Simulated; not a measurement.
# Sn3S3: results and run times by method

Sn3S3 has 6 atoms, and is taken here as neutral and with spin multiplicity 5, which need not be its ground state. A run at the CCSD(T)/def2-SVP level (132 basis functions) took 2.8 min, on 4 threads of an Arm Neoverse V1, building on an earlier run. Every run below took under five minutes.

Neighbour distances: Sn–Sn 3.19 Å, Sn–S 2.49 to 2.69 Å. Single points, computed with an electronic-structure code. Settings: unrestricted; no search from other starts; core potential; started from an earlier run. Hardware for each run: 4 threads of an Arm Neoverse V1.

| Method | Basis | Energy (hartree) | Correlation energy (hartree) | Wall time | Notes |
| --- | --- | --- | --- | --- | --- |
| PBE-D4 | def2-TZVP (261 functions) | −1837.15362 | – | 9.5 s |  |
| r²SCAN-D4 | def2-TZVP (261 functions) | −1837.80479 | – | 26 s |  |
| HF | def2-TZVP (261 functions) | −1832.78868 | – | 1.9 min |  |
| LC-ωPBE | def2-TZVP (261 functions) | −1837.31153 | – | 37 s |  |
| PBE0-D4 | def2-TZVP (261 functions) | −1837.24832 | – | 21 s |  |
| MP2 | def2-TZVP (261 functions) | −1834.15979 | −1.37108 | 37 s | 27 frozen orbitals |
| CCSD(T) | def2-SVP (132 functions) | −1833.06510 | −0.70691 | 2.8 min | 27 frozen orbitals |

No ratio to PBE-D4/def2-TZVP is drawn for the higher levels, because of different settings or a start from an earlier run. The T1 diagnostic reaches 0.069, so coupled cluster is less dependable here than usual.

The CCSD(T)/def2-SVP run was launched with `dft run in.yaml --threads 4 --pin off --events-out ev --progress --plain --max-ram 4787MiB`.

Times are wall-clock times, each measured once on a shared host, where other jobs can slow it. The times of the program are those of a development build of December 2026. The results hold for the settings shown, and need not be converged.
